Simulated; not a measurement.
# How long does RPA@PBE take for Ge3O4?

Ge3O4 has 7 atoms, and is taken here with a charge of +1 and with spin multiplicity 2. A run at the RPA@PBE/def2-TZVP level (268 basis functions) needed 19 s, on 4 threads of an Arm Neoverse V1, building on an earlier run. Every run below took under five minutes.

Neighbour distances: Ge–Ge 2.78 Å, Ge–O 1.75 to 1.97 Å. Single points, computed with an electronic-structure code. Settings: def2-TZVP (268 functions); unrestricted; no search from other starts; started from an earlier run.

| Method | Energy (hartree) | Correlation energy (hartree) | Wall time | Hardware | Notes |
| --- | --- | --- | --- | --- | --- |
| BLYP-D4 | −6532.05356 | – | 9.5 s | 4 threads, Arm Neoverse V1 |  |
| PBE-D4 | −6530.63894 | – | 2.8 s | 4 threads, AMD EPYC 9R45 (Zen 5) |  |
| r²SCAN-D4 | −6531.69884 | – | 46 s | 4 threads, Arm Neoverse V1 |  |
| PBE0-D4 | −6530.76682 | – | 84 s | 4 threads, Arm Neoverse V1 |  |
| PBE-QIDH | −6529.72571 | – | 39 s | 4 threads, Arm Neoverse V1 | 31 frozen orbitals |
| MP2 | −6527.11248 | −1.55479 | 25 s | 4 threads, Arm Neoverse V1 | 31 frozen orbitals |
| RPA@PBE | −6527.74199 | −2.35607 | 19 s | 4 threads, Arm Neoverse V1 | 31 frozen orbitals |

No ratio to PBE-D4 is drawn for the higher levels, since the runs differ in hardware.

The RPA@PBE run was launched with `dft run in.yaml --threads 4 --pin off --events-out ev --progress --plain --max-ram 4787MiB`.

Times are wall-clock times, each measured once on a shared host, where other jobs can slow it. The program was a development build of December 2026, and later builds may differ in speed. The results hold for the settings shown, and need not be converged.
